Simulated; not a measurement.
# CH3ClSi: results and run times by method

CH3ClSi has 6 atoms, and is taken here as neutral and with spin multiplicity 1. A run at the r²SCAN-D4/def2-SVP level (65 basis functions) finished in 2.6 s, on 1 thread of an Arm Neoverse N1.

Neighbour distances: C–Cl 1.76 Å, Si–C 1.77 Å, C–H 1.08 Å. No bond of normal length joins CHClSi, H and H, which come within 0.78 Å. Single points, computed with an electronic-structure code. Each one ran with 1 thread of an Arm Neoverse N1.

| Method | Basis | Energy (hartree) | Wall time | Notes |
| --- | --- | --- | --- | --- |
| r²SCAN-D4 | def2-SVP (65 functions) | −789.11817 | 2.6 s | no search from other starts |
| HF | STO-3G (26 functions) | −779.15342 | 0.22 s |  |

No cost ratio is given, since the runs differ in settings.

The r²SCAN-D4/def2-SVP run was launched with `dft run input.yaml --threads 1 --pin off --max-ram 2610MiB --events-out events.jsonl --progress --plain --runs-dir runs`.

Times are wall-clock times, each measured once on a host shared with other jobs, which makes it rough. The times of the program are those of a development build of December 2026. Unless noted, its times include a search for a lower state from other starts. The results hold for the settings shown, and need not be converged.
